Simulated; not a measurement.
# Timings for Hf31FeO64: PBEsol and r²SCAN

The system is a supercell of composition Hf31FeO64 with a charge of −1 per cell. A run at the r²SCAN level (96 atoms, 1×1×1 shifted k mesh) took 11 s, on one NVIDIA GB200 GPU and 8 threads of an Arm Neoverse V2. Every run below took under a minute.

Cell: 96 atoms, edges of 10.457, 10.035 and 10.083 Å, angles of 90°, 11.02 Å³ per atom. Single point with forces, populations and analysis of states, computed with an electronic-structure code. Settings: plane waves to 500 eV with PAW; a 1×1×1 shifted k mesh; spin-polarised; symmetry off. r²SCAN took 11 s on one NVIDIA GB200 GPU and 8 threads of an Arm Neoverse V2. Result: gap 2.25 eV, net moment 5.00 μB.

Starting cell: 96 atoms, edges of 10.457, 10.035 and 10.083 Å, angles of 90°, 11.02 Å³ per atom. Its atoms' positions may differ from those above. Relaxation of the atoms, run with an electronic-structure code. Further output: populations. Settings: plane waves to 420 eV with PAW; a 1×1×1 shifted k mesh; spin-polarised; symmetry off. PBEsol took 10 s on one NVIDIA GB200 GPU and 8 threads of an Arm Neoverse V2. Result: gap 1.24 eV, net moment 5.00 μB.

The r²SCAN run was launched with `dft run in.yaml --threads 8 --pin off --max-ram 118750MiB --runs-dir r --events-out ev --progress --plain --backend cuda --devices 0, --max-vram 170GiB`.

Times are wall-clock times, each measured once on a shared host, where other jobs can slow it. Other jobs may have used the GPU too. The program was a development build of December 2026, and later builds may differ in speed. With spin, its times can include a search for a lower state. Gaps lie between the cell's highest filled and lowest empty level on the k mesh. Results belong to these settings; their convergence is not shown here.
